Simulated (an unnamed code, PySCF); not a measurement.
# How long does CCSD(T) take for AlHOBr2?

AlHOBr2 (SMILES [OH][Al]([Br])[Br]) has 5 atoms, and is taken here as neutral and with spin multiplicity 1. A run at the CCSD(T)/def2-TZVPP level (183 basis functions) took 70 s in the unnamed code, on 4 threads of an Arm Neoverse V2.

Neighbour distances: Al–Br 2.23 to 2.24 Å, Al–O 1.68 Å, O–H 0.96 Å. Single points, run with the unnamed code. Each run used 4 threads of an Arm Neoverse V2.

| Method | Basis | Energy (hartree) | Correlation energy (hartree) | HOMO–LUMO gap (eV) | Dipole (D) | Wall time | Notes |
| --- | --- | --- | --- | --- | --- | --- | --- |
| BLYP-D4 | def2-TZVPP (183 functions) | −5466.86235 | – | 5.22 | – | 1.6 s |  |
| revPBE-D4 | def2-TZVPP (183 functions) | −5466.29456 | – | 5.43 | – | 1.6 s |  |
| B97M-V | def2-TZVPP (183 functions) | −5465.80334 | – | 6.06 | – | 7.0 s |  |
| r²SCAN-D4 | def2-TZVPP (183 functions) | −5466.72338 | – | 6.12 | 1.53 | 4.2 s | also forces |
| HSE06-D4 | def2-TZVPP (183 functions) | −5466.02554 | – | 6.71 | – | 3.1 s |  |
| LC-ωPBE | def2-TZVPP (183 functions) | −5465.97191 | – | 12.37 | – | 2.0 s |  |
| PBE0-D4 | def2-TZVPP (183 functions) | −5466.02588 | – | 7.48 | – | 2.7 s |  |
| PBE-QIDH | def2-TZVPP (183 functions) | −5465.31099 | – | – | – | 4.5 s | 24 frozen orbitals |
| MP2 | def2-QZVPP (335 functions) | −5464.08122 | −1.51857 | – | – | 13 s | 24 frozen orbitals |
| RPA@PBE | def2-TZVPP (183 functions) | −5463.67970 | −1.28011 | – | – | 3.4 s | 24 frozen orbitals |
| CCSD(T) | def2-TZVPP (183 functions) | −5463.35133 | −0.89805 | – | – | 70 s | 24 frozen orbitals |

With matching settings and hardware, PBE-QIDH/def2-TZVPP took about 2.9 times as long as BLYP-D4/def2-TZVPP, RPA@PBE/def2-TZVPP about 2.2 times and CCSD(T)/def2-TZVPP about 45 times. No ratio to BLYP-D4/def2-TZVPP is drawn for r²SCAN-D4/def2-TZVPP or MP2/def2-QZVPP, since the runs differ in settings.

Neighbour distances: Al–Br 2.23 to 2.24 Å, Al–O 1.68 Å, O–H 0.96 Å. Single points, run with PySCF 2.14.0. Settings: def2-TZVPP (183 functions); density fitting. Each one ran with 2 threads of an Arm Neoverse V2.

| Method | Energy (hartree) | Correlation energy (hartree) | HOMO–LUMO gap (eV) | Dipole (D) | Notes |
| --- | --- | --- | --- | --- | --- |
| PBE-D4 | −5465.82371 | – | 5.34 | 1.45 |  |
| r²SCAN-D4 | −5466.72315 | – | 6.12 | 1.53 |  |
| ωB97M-V | −5466.49234 | – | 11.37 | 1.54 |  |
| B2PLYP | −5465.81563 | – | – | – | 34 frozen orbitals |
| MP2 | −5463.08042 | −0.62729 | – | – | 34 frozen orbitals |
| CCSD(T) | −5463.13750 | −0.68438 | – | – | 34 frozen orbitals |

MP2 gives 92 % of the correlation energy of CCSD(T).

The CCSD(T)/def2-TZVPP (unnamed code) run was launched with `dft run in.yaml --threads 4 --pin off --events-out ev --progress --plain --max-ram 10444MiB`.

Each time is the wall time of a single run on a shared host, where other jobs can slow it. The times of the unnamed code are those of a development build of December 2026. Unless noted, its times include a search for a lower state from other starts. Results belong to these settings; their convergence is not shown here.
